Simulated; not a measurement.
Timings for Sn31CTe32: PBEsol and HSE06

The system is a supercell of composition Sn31CTe32. A run at the HSE06 level (64 atoms, 1×1×1 shifted k mesh) needed 61 s, on one NVIDIA GB200 GPU and 8 threads of an Arm Neoverse V2. Every run below took under five minutes.

Cell: 64 atoms, edges of 12.569 Å, angles of 90°, 31.03 Å³ per atom. Single point with forces, populations and analysis of states, computed with an electronic-structure code. Settings: plane waves to 420 eV with PAW; a 1×1×1 shifted k mesh; no spin polarisation; symmetry off. HSE06 took 61 s on one NVIDIA GB200 GPU and 8 threads of an Arm Neoverse V2. Result: largest force 0.149 eV/Å.

At one k point in this cell, the results of HSE06 may be off.

Starting cell: 64 atoms, edges of 12.569 Å, angles of 90°, 31.03 Å³ per atom. Its atoms' positions may differ from those above. Relaxation of the atoms, run with an electronic-structure code. Further output: populations. Settings: plane waves to 420 eV with PAW; a 1×1×1 shifted k mesh; no spin polarisation; symmetry off. PBEsol took 14 s on one NVIDIA GB200 GPU and 8 threads of an Arm Neoverse V2. Result: gap 0.57 eV.

The HSE06 run was launched with:
    dft run in.yaml --threads 8 --pin off --max-ram 118750MiB --runs-dir r --events-out ev --progress --plain --backend cuda --devices 0, --max-vram 170GiB

Each time is the wall time of a single run on a shared host, where other jobs can slow it. Other jobs may have used the GPU too. The program was a development build of December 2026, and later builds may differ in speed. Gaps lie between the cell's highest filled and lowest empty level on the k mesh. The results hold for the settings shown, and need not be converged.
